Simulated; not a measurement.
How long does r²SCAN take for BaGa4?

The system is a crystal of composition BaGa4. A relaxation of cell and atoms at the r²SCAN level (5 atoms, 12×12×12 k mesh) finished in 73 s, on 4 threads of an Arm Neoverse V1.

Starting cell: 5 atoms, space group I4/mmm, edges of 6.269 Å, angles of 137.1°, 137.1° and 62.3°, 22.55 Å³ per atom. Relaxations of cell and atoms, computed with an electronic-structure code. Settings: a 12×12×12 k mesh; no spin polarisation.

Method  Basis        Relaxed volume (Å³/atom)  Gap (eV)  Wall time  Hardware
PBE     PAW, 420 eV  23.09                     none      2.4 min    1 thread, Arm Neoverse V1
r²SCAN  PAW, 500 eV  22.37                     none      73 s       4 threads, Arm Neoverse V1

No cost ratio is given, since the runs differ in hardware and settings.

The r²SCAN run was launched with:
    dft run input.yaml --threads 4 --pin off --max-ram 8192MiB --backend cpu --events-out ev --progress --plain --runs-dir out

Each time is the wall time of a single run on a shared host, where other jobs can slow it. The program was a development build of December 2026, and later builds may differ in speed. The results hold for the settings shown, and need not be converged.
